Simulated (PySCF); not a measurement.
# Timings for C2H5F3O2Si2: ωB97X and PBE0

C2H5F3O2Si2 (SMILES O=C([SiH2]O[SiH3])C(F)(F)F) has 14 atoms, and is taken here as neutral and with spin multiplicity 1. An NMR calculation at the PBE0/pcSseg-1 level (192 basis functions) needed 38 s in PySCF, on 1 thread of an Arm Neoverse V2. Every run below took under five minutes.

Neighbour distances include: Si–O 1.60 to 1.65 Å, Si–C 1.92 Å, C–F 1.33 to 1.35 Å, C–O 1.20 Å. NMR calculations with field gradients, run with PySCF 2.14.0 (with in-house routines). Settings: density fitting. Each run used 1 thread of an Arm Neoverse V2.
- PBE0 (pcSseg-1, 192 functions; also fields on a grid): 38 s; mean C shielding 9.3 ppm, mean H shielding 26.38 ppm, HOMO–LUMO gap 5.58 eV
- ωB97X (aug-cc-pVDZ, 260 functions): 82 s; mean C shielding 26.7 ppm, mean H shielding 26.53 ppm, HOMO–LUMO gap 10.23 eV

No cost ratio is given, since the runs differ in settings.

Times are wall-clock times, each measured once on a host shared with other jobs, which makes it rough. The results hold for the settings shown, and need not be converged.
